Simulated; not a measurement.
# Timings for MoTl2O4: PBE and r²SCAN

The system is a crystal of composition MoTl2O4. A run at the r²SCAN level (14 atoms, 5×5×3 k mesh) took 13 s, on 1 thread of an AMD EPYC 9R45 (Zen 5). Every run below took under a minute.

Cell: 14 atoms, space group P-3m1, edges of 6.182, 6.182 and 8.310 Å, angles of 90°, 90° and 120°, 19.65 Å³ per atom. Single points with forces, stress, populations and field gradients, computed with an electronic-structure code. Settings: a 5×5×3 k mesh; no spin polarisation. Each one ran with 1 thread of an AMD EPYC 9R45 (Zen 5).

| Method | Basis | Gap (eV) | Pressure (GPa) | Largest force (eV/Å) | Wall time |
| --- | --- | --- | --- | --- | --- |
| PBE | PAW, 420 eV | 3.17 | 3.1 | 0.432 | 6.5 s |
| r²SCAN | PAW, 500 eV | 3.48 | 0.2 | 0.029 | 13 s |

No cost ratio is given, since the runs differ in settings.

The r²SCAN run was launched with `dft run input.yaml --threads 1 --pin off --max-ram 3072MiB --backend cpu --events-out ev --progress --plain --runs-dir out`.

Times are wall-clock times, each measured once on a shared host, where other jobs can slow it. The program was a development build of December 2026, and later builds may differ in speed. Gaps are read on the k mesh, which can miss the band edges. Results belong to these settings; their convergence is not shown here.
